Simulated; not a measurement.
# What PBE and CCSD(T) cost for CH2OTe

CH2OTe has 5 atoms, and is taken here with a charge of +1 and with spin multiplicity 2. A run at the CCSD(T)/def2-TZVPP level (140 basis functions) finished in 90 s, on 2 threads of an Arm Neoverse V2.

Neighbour distances: C–Te 2.14 Å, C–O 1.19 Å, Te–H 1.66 Å, C–H 1.11 Å. Single points, computed with an electronic-structure code. Settings: unrestricted; core potential. Each run used 2 threads of an Arm Neoverse V2.

| Method | Basis | Energy (hartree) | Correlation energy (hartree) | Wall time | Notes |
| --- | --- | --- | --- | --- | --- |
| PBE-D4 | def2-TZVPP (140 functions) | −382.12058 | – | 8.5 s |  |
| r²SCAN-D4 | def2-TZVPP (140 functions) | −382.29272 | – | 12 s |  |
| B3LYP-D4 | def2-TZVPP (140 functions) | −382.34001 | – | 4.8 s |  |
| PBE0-D4 | def2-TZVPP (140 functions) | −382.12953 | – | 4.7 s |  |
| ωB97M-V | def2-TZVPP (140 functions) | −382.17541 | – | 22 s |  |
| B2PLYP | def2-TZVPP (140 functions) | −381.98693 | – | 6.0 s | 6 frozen orbitals |
| MP2 | def2-QZVPP (256 functions) | −381.61385 | −0.99227 | 24 s | 6 frozen orbitals |
| CCSD(T) | def2-TZVPP (140 functions) | −381.45216 | −0.83761 | 90 s | 6 frozen orbitals |

No ratio to PBE-D4/def2-TZVPP is drawn for the higher levels, because of different settings or searches for a lower state.

The CCSD(T)/def2-TZVPP run was launched with `dft run in.yaml --threads 2 --pin off --events-out ev --progress --plain --max-ram 4352MiB`.

Times are wall-clock times, each measured once on a host shared with other jobs, which makes it rough. The times of the program are those of a development build of December 2026. Unless noted, its times include a search for a lower state from other starts. The results hold for the settings shown, and need not be converged.
